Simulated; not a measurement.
# What ωB97 and B97 cost for CH6GeInN

CH6GeInN has 10 atoms, and is taken here with a charge of +1 and with spin multiplicity 2. A run at the B97/def2-TZVPD level (238 basis functions) took 5.5 s, on 4 threads of an AMD EPYC 9R45 (Zen 5). Every run below took under ten seconds.

Neighbour distances include: In–N 2.10 Å, Ge–C 1.98 Å, C–N 1.26 Å, In–H 1.71 to 1.73 Å. Single point, run with an electronic-structure code. Settings: def2-TZVPD (238 functions); unrestricted; scalar-relativistic; core potential. B97 took 5.5 s on 4 threads of an AMD EPYC 9R45 (Zen 5). Result: energy −2380.38547 hartree.

Another geometry was used too. Neighbour distances include: In–N 2.09 Å, Ge–C 1.96 Å, C–N 1.26 Å, In–H 1.73 to 1.75 Å. The geometry need not be a minimum. Single point, run with an electronic-structure code. Settings: def2-TZVP (196 functions); unrestricted; core potential. ωB97 took 4.1 s on 4 threads of an AMD EPYC 9R45 (Zen 5). Result: energy −2363.44702 hartree.

The B97/def2-TZVPD run was launched with `dft run in.yaml --threads 4 --pin off --events-out ev --progress --plain --max-ram 10444MiB`.

Times are wall-clock times, each measured once on a shared host, where other jobs can slow it. The program was a development build of December 2026, and later builds may differ in speed. Unless noted, its times include a search for a lower state from other starts. The results hold for the settings shown, and need not be converged.
